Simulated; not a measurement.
What r²SCAN and CCSD(T) cost for GeSiHSBr

GeSiHSBr (SMILES Br[SiH]1[S+]=[Ge-]1) has 5 atoms, and is taken here as neutral and with spin multiplicity 1. A run at the CCSD(T)/def2-SVP level (105 basis functions) finished in 33 s, on 1 thread of an AMD EPYC (Zen 3). Every run below took under a minute.

Neighbour distances include: Si–Br 2.25 Å, Ge–S 2.28 Å, Ge–Si 2.40 Å, Si–S 2.17 Å. Single points, computed with an electronic-structure code. Each run used 1 thread of an AMD EPYC (Zen 3).

Method   Basis                       Energy (hartree)  Correlation energy (hartree)  HOMO–LUMO gap (eV)  Dipole (D)  Wall time  Notes
PBE0     def2-TZVPD (209 functions)  −5338.73791       –                             3.51                2.12        42 s       also forces
MP2      def2-TZVPP (194 functions)  −5335.71535       −0.78541                      –                   –           21 s       28 frozen orbitals
CCSD(T)  def2-SVP (105 functions)    −5334.80376       −0.69863                      –                   –           33 s       28 frozen orbitals

No ratio to PBE0/def2-TZVPD is drawn for MP2/def2-TZVPP or CCSD(T)/def2-SVP, since the runs differ in settings.

Another geometry was used too. Neighbour distances include: Si–Br 2.25 Å, Ge–S 2.18 Å, Ge–Si 2.40 Å, Si–S 2.27 Å. Single point, computed with an electronic-structure code. Settings: def2-SVP (105 functions); no search from other starts. r²SCAN-D4 took 8.1 s on 1 thread of an AMD EPYC (Zen 3). Result: energy −5338.67099 hartree, HOMO–LUMO gap 2.32 eV.

The CCSD(T)/def2-SVP run was launched with:
    dft run input.yaml --threads 1 --pin off --max-ram 2610MiB --events-out events.jsonl --progress --plain --runs-dir runs

Each time is the wall time of a single run on a shared host, where other jobs can slow it. The times of the program are those of a development build of December 2026. Unless noted, its times include a search for a lower state from other starts. The results hold for the settings shown, and need not be converged.
